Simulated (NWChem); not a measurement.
What HF and B3LYP cost for CF3Se

CF3Se (SMILES FC(F)(F)[Se-]) has 5 atoms, and is taken here with a charge of −1 and with spin multiplicity 1. A run at the B3LYP/6-31G* level (95 basis functions) took 35 s in NWChem, on 1 thread of an Intel Xeon Platinum 8259CL (Cascade Lake). Every run below took under a minute.

Neighbour distances: C–Se 1.88 Å, C–F 1.35 Å. Single points with forces, run with NWChem 7.3.0. Each one ran with 1 thread of an Intel Xeon Platinum 8259CL (Cascade Lake).

Method  Basis                  Energy (hartree)  HOMO–LUMO gap (eV)  Wall time  Notes
HF      3-21G (58 functions)   −2722.88904       –                   5.4 s
B3LYP   6-31G* (95 functions)  −2738.97497       6.65                35 s       Cartesian functions

No ratio is drawn from the two times, since the runs differ in settings. The highest filled level lies above zero in at least one run, where the extra charge is then held only by the finite basis.

The B3LYP/6-31G* run was launched with:
    nwchem nw.nw > nw.out

Times are wall-clock times, each measured once on a shared host, where other jobs can slow it. Results belong to these settings; their convergence is not shown here.
